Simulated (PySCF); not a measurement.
# C2H5BrOSi: results and run times by method

C2H5BrOSi (SMILES O=C[SiH2]CBr) has 10 atoms, and is taken here as neutral and with spin multiplicity 1. An NMR calculation at the B3LYP/pcSseg-2 level (284 basis functions) took 45 s in PySCF, on 1 thread of an Arm Neoverse V1. Every run below took under a minute.

Neighbour distances include: C–Br 1.94 Å, Si–C 1.88 to 1.93 Å, C–O 1.21 Å, Si–H 1.49 Å. NMR calculations, computed with PySCF 2.14.0 (with in-house routines). Settings: pcSseg-2 (284 functions); density fitting. Each one ran with 1 thread of an Arm Neoverse V1.
- KT2: 53 s; mean C shielding 56.5 ppm, mean H shielding 25.85 ppm, HOMO–LUMO gap 3.03 eV
- PBE: 52 s; mean C shielding 43.3 ppm, mean H shielding 25.73 ppm, HOMO–LUMO gap 2.79 eV
- B3LYP: 45 s; mean C shielding 43.5 ppm, mean H shielding 26.13 ppm, HOMO–LUMO gap 4.92 eV
- PBE0: 43 s; mean C shielding 49.0 ppm, mean H shielding 25.95 ppm, HOMO–LUMO gap 5.39 eV
- mPW1PW91: 45 s; mean C shielding 48.5 ppm, mean H shielding 26.02 ppm, HOMO–LUMO gap 5.41 eV

At the same numerical settings on the same kind of machine, PBE0 took about 0.83 times as long as PBE. A ratio under one can come from fewer iterations or a quieter host. No ratio to PBE is drawn for B3LYP, because of possibly different loads on the hosts.

Each time is the wall time of a single run on a shared host, where other jobs can slow it. Results belong to these settings; their convergence is not shown here.
